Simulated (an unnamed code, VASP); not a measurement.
# How long does r²SCAN take for Nb14?

The system is a slab of composition Nb14. A relaxation of the atoms at the r²SCAN level (14 atoms, 9×9×1 k mesh) took 2.7 min in the unnamed code, on 2 threads of an AMD EPYC 9R45 (Zen 5).

Starting cell: 14 atoms, edges of 4.673, 4.673 and 27.401 Å, angles of 90°, 90° and 120°. Relaxation of the atoms, computed with the unnamed code. Further output: fields on a grid. Settings: plane waves to 500 eV with PAW; a 9×9×1 k mesh; no spin polarisation. r²SCAN took 2.7 min on 2 threads of an AMD EPYC 9R45 (Zen 5). Result: no gap.

Another structure of this composition, at the start: 14 atoms, edges of 4.680, 4.680 and 28.418 Å, angles of 90°, 90° and 60°. Relaxation of the atoms, run with VASP 6.6.1. Settings: plane waves to 520 eV with PAW (Nb_sv); an 8×8×1 k mesh; no spin polarisation; PBE. Result: no gap.

The r²SCAN run was launched with `dft run input.yaml --threads 2 --pin off --max-ram 5120MiB --backend cpu --events-out ev --progress --plain --runs-dir out`.

Each time is the wall time of a single run on a shared host, where other jobs can slow it. The times of the unnamed code are those of a development build of December 2026. The results hold for the settings shown, and need not be converged.
